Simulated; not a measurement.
# CaB2H8: results and run times by method

The system is a periodic cell of composition CaB2H8. A run at the r²SCAN level (22 atoms, 5×5×5 k mesh) took 53 s, on 1 thread of an Intel Xeon Platinum 8488C (Sapphire Rapids). Every run below took under a minute.

Cell: 22 atoms, space group Fdd2, edges of 7.868, 5.805 and 7.596 Å, angles of 70.5°, 44.1° and 65.5°, 9.96 Å³ per atom. Single points with forces, stress, populations and field gradients, run with an electronic-structure code. Settings: a 5×5×5 k mesh; no spin polarisation. Each run used 1 thread of an Intel Xeon Platinum 8488C (Sapphire Rapids).

| Method | Basis | Gap (eV) | Pressure (GPa) | Largest force (eV/Å) | Wall time |
| --- | --- | --- | --- | --- | --- |
| PBE | PAW, 420 eV | 5.06 | −0.2 | 0.171 | 22 s |
| r²SCAN | PAW, 500 eV | 5.57 | −1.3 | 0.223 | 53 s |

No cost ratio is given, since the runs differ in settings.

The r²SCAN run was launched with `dft run input.yaml --threads 1 --pin off --max-ram 2560MiB --backend cpu --events-out ev --progress --plain --runs-dir out`.

Each time is the wall time of a single run on a shared host, where other jobs can slow it. The times of the program are those of a development build of December 2026. Gaps are read on the k mesh, which can miss the band edges. The results hold for the settings shown, and need not be converged.
